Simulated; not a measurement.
# Timings for GaH3ClF: revPBE and PBE0

GaH3ClF has 6 atoms, and is taken here as neutral and with spin multiplicity 1. A geometry optimisation at the PBE0-D4/def2-mTZVP level (86 basis functions) finished in 15 s, on 2 threads of an Arm Neoverse V1. Every run below took under a minute.

Neighbour distances at the start: Ga–Cl 2.23 Å, Ga–H 1.55 Å, F–H 0.91 Å. No bond of normal length joins GaH2Cl and HF, which come within 2.63 Å. Geometry optimisation, computed with an electronic-structure code. Settings: def2-mTZVP (86 functions). PBE0-D4 took 15 s on 2 threads of an Arm Neoverse V1. Result: energy −2486.29603 hartree, dipole 1.09 D.

Neighbour distances at the start: Ga–Cl 2.23 Å, Ga–H 1.57 Å, F–H 0.93 Å. No bond of normal length joins GaH2Cl and HF, which come within 2.57 Å. Geometry optimisation, computed with an electronic-structure code. Settings: def2-SVP (79 functions). revPBE-D4 took 11 s on 1 thread of an Arm Neoverse V2. Result: energy −2486.02685 hartree, dipole 0.94 D.

The PBE0-D4/def2-mTZVP run was launched with `dft run input.yaml --threads 2 --pin off --max-ram 3072MiB --backend cpu --events-out ev --progress --plain --runs-dir out`.

Times are wall-clock times, each measured once on a shared host, where other jobs can slow it. The times of the program are those of a development build of December 2026. Unless noted, its times include a search for a lower state from other starts. The results hold for the settings shown, and need not be converged.
